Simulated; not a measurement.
# NaGaTe2: results and run times by method

The system is a crystal of composition NaGaTe2. A run at the HSE06 level (8 atoms, 4×4×4 k mesh) finished in 4.2 min, on one NVIDIA H100 GPU and 2 threads of an AMD EPYC 7R13 (Zen 3). Every run below took under five minutes.

Cell: 8 atoms, space group I-42d, edges of 7.328 Å, angles of 121.6°, 121.6° and 87.2°, 33.87 Å³ per atom. Single points with forces, stress and bands on a path, run with an electronic-structure code. Settings: no spin polarisation.

| Method | Basis | k mesh | Gap (eV) | Pressure (GPa) | Largest force (eV/Å) | Wall time | Hardware |
| --- | --- | --- | --- | --- | --- | --- | --- |
| PBE | PAW, 420 eV | 6×6×6 | 1.49 | 1.0 | 0.149 | 50 s | 2 threads, AMD EPYC 7R13 (Zen 3) |
| r²SCAN | PAW, 500 eV | 6×6×6 | 1.98 | 0.0 | 0.002 | 47 s | 2 threads, AMD EPYC 7R13 (Zen 3) |
| HSE06 | PAW, 420 eV | 4×4×4 | 2.30 | 0.1 | 0.020 | 4.2 min | 1 × NVIDIA H100 + 2 threads, AMD EPYC 7R13 (Zen 3) |
| PBE0 | PAW, 420 eV | 4×4×4 | 2.92 | 0.0 | 0.032 | 2.7 min | 1 × NVIDIA H100 + 2 threads, AMD EPYC 7R13 (Zen 3) |

No ratio to PBE is drawn for r²SCAN, HSE06 or PBE0, since the runs differ in hardware or settings.

Starting cell: 8 atoms, space group I-42d, edges of 7.474 Å, angles of 122.8°, 122.8° and 85.1°, 35.18 Å³ per atom. Relaxation of cell and atoms, run with an electronic-structure code. Settings: plane waves to 500 eV with PAW; a 4×4×4 k mesh; no spin polarisation. r²SCAN took 2.0 min on 2 threads of an AMD EPYC 7R13 (Zen 3). Result: relaxed volume 33.87 Å³/atom, gap 1.98 eV.

The r²SCAN (relaxation) run was launched with `dft run input.yaml --threads 2 --pin off --max-ram 29491MiB --backend cpu --events-out ev --progress --plain --runs-dir out`.

Each time is the wall time of a single run on a host shared with other jobs, which makes it rough. Other jobs may have used the GPU too. The program was a development build of December 2026, and later builds may differ in speed. Gaps are read on the k mesh, which can miss the band edges. The results hold for the settings shown, and need not be converged.
